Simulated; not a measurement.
GaSi at 15 levels of theory: results, times and hardware

GaSi has 2 atoms, and is taken here as neutral and with spin multiplicity 2. A run at the full CI/cc-pVDZ level (45 basis functions) took 7.0 min, on 1 thread of an Arm Neoverse V2.

Neighbour distances: Ga–Si 2.40 Å. The geometry need not be a minimum. Single points, run with an electronic-structure code. Settings: cc-pVDZ (45 functions).

Method               Energy (hartree)  Correlation energy (hartree)  Wall time  Hardware                   Notes
LDA                  −2210.03120       –                             4.6 s      1 thread, Arm Neoverse V2  unrestricted
PBE                  −2213.78788       –                             8.0 s      1 thread, Arm Neoverse V2  unrestricted
B97M-V               −2213.77191       –                             42 s       1 thread, Arm Neoverse V2  unrestricted
r²SCAN               −2214.18243       –                             28 s       1 thread, Arm Neoverse V2  unrestricted
HF                   −2212.08719       –                             3.9 s      1 thread, Arm Neoverse V2  unrestricted
B3LYP                −2214.29299       –                             9.0 s      1 thread, Arm Neoverse V2  unrestricted
PBE0                 −2213.84998       –                             9.5 s      1 thread, Arm Neoverse V2  unrestricted
ωB97M-V              −2214.09589       –                             39 s       1 thread, Arm Neoverse V2  unrestricted
B2PLYP               −2213.67964       –                             11 s       1 thread, Arm Neoverse V2  19 frozen orbitals; unrestricted
MP2                  −2212.19113       −0.10394                      5.5 s      1 thread, Arm Neoverse V2  14 frozen orbitals; unrestricted
RPA@PBE              −2212.27096       −0.21163                      12 s       1 thread, Arm Neoverse V2  19 frozen orbitals; unrestricted
FIC-NEVPT4(SD)(7,7)  −2212.19146       –                             8.5 s      1 thread, Arm Neoverse V1  frozen core; restricted open-shell
CCSD                 −2212.18151       −0.13438                      15 s       1 thread, Arm Neoverse V1  19 frozen orbitals; restricted open-shell; density fitting; also forces
full CI              −2212.20017       –                             7.0 min    1 thread, Arm Neoverse V2  19 frozen orbitals; restricted open-shell

No ratio to PBE is drawn for the higher levels, because of different hardware or settings or searches for a lower state. ⟨S²⟩ of the unrestricted determinant reaches 1.84, against 0.75 for a pure spin state.

Another geometry was used too. No bond of normal length joins Si and Ga, which come within 3.39 Å. The geometry need not be a minimum. Single points, computed with an electronic-structure code. Settings: cc-pVDZ (45 functions). Hardware for each run: 1 thread of an Arm Neoverse V1.

Method    Energy (hartree)  Correlation energy (hartree)  Wall time  Notes
PBE       −2213.75455       –                             15 s       unrestricted
CCSDT(Q)  −2212.17988       −0.14636                      24 s       19 frozen orbitals; restricted open-shell

No cost ratio is given, since the runs differ in settings. ⟨S²⟩ of the unrestricted determinant reaches 1.58, against 0.75 for a pure spin state.

The full CI run was launched with:
    dft run in.yaml --threads 1 --pin off --events-out ev --progress --plain --max-ram 2393MiB

Times are wall-clock times, each measured once on a shared host, where other jobs can slow it. The program was a development build of December 2026, and later builds may differ in speed. Unless noted, its times include a search for a lower state from other starts. Results belong to these settings; their convergence is not shown here.
